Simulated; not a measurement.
CH3LiS2: results and run times by method

CH3LiS2 has 7 atoms, and is taken here as neutral and with spin multiplicity 1. A run at the r²SCAN-D4/def2-SVP level (74 basis functions) needed 3.6 s, on 1 thread of an Intel Xeon Platinum 8259CL (Cascade Lake).

Neighbour distances include: C–S 1.62 to 1.73 Å, Li–S 2.49 to 2.52 Å, S–H 1.33 Å, C–H 1.08 Å. Single points, run with an electronic-structure code. Each one ran with 1 thread of an Intel Xeon Platinum 8259CL (Cascade Lake).

Method     Basis                    Energy (hartree)  Wall time  Notes
r²SCAN-D4  def2-SVP (74 functions)  −843.38280        3.6 s      no search from other starts
HF         STO-3G (31 functions)    −832.81157        0.26 s

No ratio is drawn from the two times, since the runs differ in settings.

The r²SCAN-D4/def2-SVP run was launched with:
    dft run input.yaml --threads 1 --pin off --max-ram 2610MiB --events-out events.jsonl --progress --plain --runs-dir runs

Each time is the wall time of a single run on a shared host, where other jobs can slow it. The times of the program are those of a development build of December 2026. Unless noted, its times include a search for a lower state from other starts. The results hold for the settings shown, and need not be converged.
